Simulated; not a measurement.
# Sr8: results and run times by method

Sr8 has 8 atoms, and is taken here with a charge of +1 and with spin multiplicity 2. A run at the RPA@PBE/def2-TZVP level (264 basis functions) finished in 57 s, on 4 threads of an Arm Neoverse V1, building on an earlier run. Every run below took under five minutes.

Neighbour distances: Sr–Sr 4.01 to 4.55 Å. Single points, run with an electronic-structure code. Settings: def2-TZVP (264 functions); unrestricted; no search from other starts; core potential; started from an earlier run. Hardware for each run: 4 threads of an Arm Neoverse V1.

| Method | Energy (hartree) | Correlation energy (hartree) | Wall time | Notes |
| --- | --- | --- | --- | --- |
| PBE | −245.52974 | – | 61 s | also forces |
| B97M-V | −245.68522 | – | 2.2 min |  |
| r²SCAN | −245.59337 | – | 3.2 min |  |
| BHLYP | −244.99384 | – | 2.7 min |  |
| PBE0 | −245.46504 | – | 2.4 min |  |
| MP2 | −244.01737 | −1.32580 | 56 s | no frozen orbitals |
| RPA@PBE | −244.76771 | −2.17435 | 57 s | no frozen orbitals |

No ratio to PBE is drawn for the higher levels, since the runs differ in settings. ⟨S²⟩ of the unrestricted determinant reaches 4.23, against 0.75 for a pure spin state.

The RPA@PBE run was launched with `dft run in.yaml --threads 4 --pin off --events-out ev --progress --plain --max-ram 4787MiB`.

Each time is the wall time of a single run on a shared host, where other jobs can slow it. The program was a development build of December 2026, and later builds may differ in speed. Results belong to these settings; their convergence is not shown here.
